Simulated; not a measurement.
# CHAlBBrCl: results and run times by method

CHAlBBrCl (SMILES [Cl][Al][CH][B]Br) has 6 atoms, and is taken here as neutral and with spin multiplicity 2. A run at the CCSD(T)/def2-SVP level (101 basis functions) finished in 23 s, on 2 threads of an Intel Xeon at 2.7 GHz.

Neighbour distances include: B–Br 1.84 Å, Al–Cl 2.14 Å, Al–C 1.94 Å, B–C 1.38 Å. Single points, run with an electronic-structure code. Settings: unrestricted. Hardware for each run: 2 threads of an Intel Xeon at 2.7 GHz.
- MP2 (def2-TZVPP, 208 functions; 21 frozen orbitals): 9.6 s; energy −3337.81775 hartree, correlation energy −0.75917 hartree
- CCSD(T) (def2-SVP, 101 functions; 21 frozen orbitals): 23 s; energy −3337.08648 hartree, correlation energy −0.65572 hartree

No cost ratio is given, since the runs differ in settings.

Another geometry was used too. Neighbour distances include: B–Br 1.82 Å, Al–Cl 2.04 Å, Al–C 2.00 Å, B–C 1.38 Å. Single point, run with an electronic-structure code. Settings: def2-SVP (101 functions); unrestricted; no search from other starts. r²SCAN-D4 took 3.9 s on 2 threads of an Intel Xeon at 2.7 GHz. Result: energy −3339.69336 hartree.

The CCSD(T)/def2-SVP run was launched with `dft run input.yaml --threads 2 --pin off --max-ram 4350MiB --events-out events.jsonl --progress --plain --runs-dir runs`.

Times are wall-clock times, each measured once on a shared host, where other jobs can slow it. The times of the program are those of a development build of December 2026. Unless noted, its times include a search for a lower state from other starts. The results hold for the settings shown, and need not be converged.
